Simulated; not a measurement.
# What PBE and HSE06 cost for Sc2Ti2O7

The system is a crystal of composition Sc2Ti2O7. A run at the HSE06 level (11 atoms, 4×4×4 k mesh) finished in 75 s, on one NVIDIA H100 GPU and 2 threads of an AMD EPYC 7R13 (Zen 3). Every run below took under five minutes.

Cell: 11 atoms, space group C2/m, edges of 5.467, 5.467 and 5.171 Å, angles of 96°, 96° and 108.8°, 13.08 Å³ per atom. Single points with forces, stress and bands on a path, computed with an electronic-structure code. Settings: no spin polarisation. Each run used one NVIDIA H100 GPU and 2 threads of an AMD EPYC 7R13 (Zen 3).
- PBE (plane waves to 420 eV with PAW; 6×6×6 mesh): 4.3 s; gap 3.77 eV, pressure 3.4 GPa, largest force 0.146 eV/Å
- r²SCAN (plane waves to 500 eV with PAW; 6×6×6 mesh): 4.0 s; gap 4.20 eV, pressure 0.0 GPa, largest force 0.003 eV/Å
- HSE06 (plane waves to 420 eV with PAW; 4×4×4 mesh; also fields on a grid): 75 s; gap 5.46 eV, pressure −1.3 GPa, largest force 0.235 eV/Å
- PBE0 (plane waves to 420 eV with PAW; 4×4×4 mesh; also fields on a grid): 83 s; gap 6.22 eV, pressure −1.4 GPa, largest force 0.241 eV/Å

No ratio to PBE is drawn for r²SCAN, HSE06 or PBE0, since the runs differ in settings.

Starting cell: 11 atoms, space group C2/m, edges of 5.508, 5.508 and 5.212 Å, angles of 96.1°, 96.1° and 109°, 13.36 Å³ per atom. Relaxations of cell and atoms, run with an electronic-structure code. Settings: a 4×4×4 k mesh; no spin polarisation. Hardware for each run: one NVIDIA H100 GPU and 2 threads of an AMD EPYC 7R13 (Zen 3).
- PBEsol (plane waves to 420 eV with PAW): 24 s; relaxed volume 12.95 Å³/atom, gap 3.71 eV
- r²SCAN (plane waves to 500 eV with PAW): 9.6 s; relaxed volume 13.08 Å³/atom, gap 4.20 eV

No ratio is drawn from the two times, since the runs differ in settings.

Times are wall-clock times, each measured once on a shared host, where other jobs can slow it. Other jobs may have used the GPU too. The times of the program are those of a development build of December 2026. Gaps are read on the k mesh, which can miss the band edges. Results belong to these settings; their convergence is not shown here.
